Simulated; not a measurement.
# C3H5N at 11 levels of theory: results, times and hardware

C3H5N (SMILES C=CN=C) has 9 atoms, and is taken here as neutral and with spin multiplicity 1. A run at the CCSD(T)/def2-TZVPP level (194 basis functions) took 42 s, on 2 threads of an Arm Neoverse V2. Every run below took under a minute.

Neighbour distances: C–N 1.27 to 1.39 Å, C–C 1.33 Å, C–H 1.08 to 1.10 Å. Single points, run with an electronic-structure code. Hardware for each run: 2 threads of an Arm Neoverse V2.

| Method | Basis | Energy (hartree) | Correlation energy (hartree) | HOMO–LUMO gap (eV) | Dipole (D) | Wall time | Notes |
| --- | --- | --- | --- | --- | --- | --- | --- |
| LDA | def2-TZVPP (194 functions) | −170.54194 | – | 3.71 | – | 0.90 s |  |
| BLYP-D4 | def2-TZVPP (194 functions) | −172.03956 | – | 3.93 | – | 1.6 s |  |
| B97M-V | def2-TZVPP (194 functions) | −172.08613 | – | 4.50 | – | 6.5 s |  |
| r²SCAN-D4 | def2-TZVPP (194 functions) | −171.98751 | – | 4.37 | 1.40 | 3.4 s | also forces |
| HSE06-D4 | def2-TZVPP (194 functions) | −171.87471 | – | 5.33 | – | 2.1 s |  |
| PBE0-D4 | def2-TZVPP (194 functions) | −171.88464 | – | 6.11 | – | 1.9 s |  |
| r²SCAN0-D4 | def2-TZVPP (194 functions) | −171.96474 | – | 6.31 | – | 3.0 s |  |
| PBE-QIDH | def2-TZVPP (194 functions) | −171.84955 | – | – | – | 3.8 s | 4 frozen orbitals |
| MP2 | def2-QZVPP (378 functions) | −171.71439 | −0.72675 | – | – | 14 s | 4 frozen orbitals |
| RPA@PBE | def2-TZVPP (194 functions) | −172.05393 | −1.11444 | – | – | 3.8 s | 4 frozen orbitals |
| CCSD(T) | def2-TZVPP (194 functions) | −171.72489 | −0.74504 | – | – | 42 s | 4 frozen orbitals |

At the same numerical settings on the same kind of machine, PBE-QIDH/def2-TZVPP took about 2.4 times as long as BLYP-D4/def2-TZVPP, RPA@PBE/def2-TZVPP about 2.4 times and CCSD(T)/def2-TZVPP about 26 times. No ratio to BLYP-D4/def2-TZVPP is drawn for r²SCAN-D4/def2-TZVPP or MP2/def2-QZVPP, since the runs differ in settings.

The CCSD(T)/def2-TZVPP run was launched with `dft run in.yaml --threads 2 --pin off --events-out ev --progress --plain --max-ram 4352MiB`.

Times are wall-clock times, each measured once on a host shared with other jobs, which makes it rough. The times of the program are those of a development build of December 2026. Unless noted, its times include a search for a lower state from other starts. Results belong to these settings; their convergence is not shown here.
